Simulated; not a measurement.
# What PBE and CCSD(T) cost for LiBH2TeS

LiBH2TeS has 6 atoms, and is taken here as neutral and with spin multiplicity 1. A run at the CCSD(T)/def2-TZVPP level (170 basis functions) needed 78 s, on 2 threads of an Arm Neoverse V1.

Neighbour distances: B–Te 1.98 Å, Li–S 2.48 Å, Li–B 2.14 Å, S–H 1.34 to 1.35 Å. Single points, run with an electronic-structure code. Settings: def2-TZVPP (170 functions); core potential. Hardware for each run: 2 threads of an Arm Neoverse V1.

| Method | Energy (hartree) | Correlation energy (hartree) | HOMO–LUMO gap (eV) | Wall time | Notes |
| --- | --- | --- | --- | --- | --- |
| PBE-D4 | −699.55990 | – | – | 2.2 s |  |
| r²SCAN-D4 | −699.85472 | – | – | 5.5 s |  |
| B3LYP-D4 | −699.92976 | – | – | 3.1 s |  |
| PBE0-D4 | −699.61771 | – | 4.67 | 3.0 s |  |
| ωB97M-V | −699.72516 | – | – | 12 s |  |
| CCSD(T) | −698.66934 | −0.82115 | – | 78 s | 10 frozen orbitals |

At the same numerical settings on the same kind of machine, r²SCAN-D4 took about 2.5 times as long as PBE-D4, ωB97M-V about 5.2 times and CCSD(T) about 35 times.

The CCSD(T) run was launched with `dft run in.yaml --threads 2 --pin off --events-out ev --progress --plain --max-ram 4352MiB`.

Each time is the wall time of a single run on a shared host, where other jobs can slow it. The program was a development build of December 2026, and later builds may differ in speed. Unless noted, its times include a search for a lower state from other starts. The results hold for the settings shown, and need not be converged.
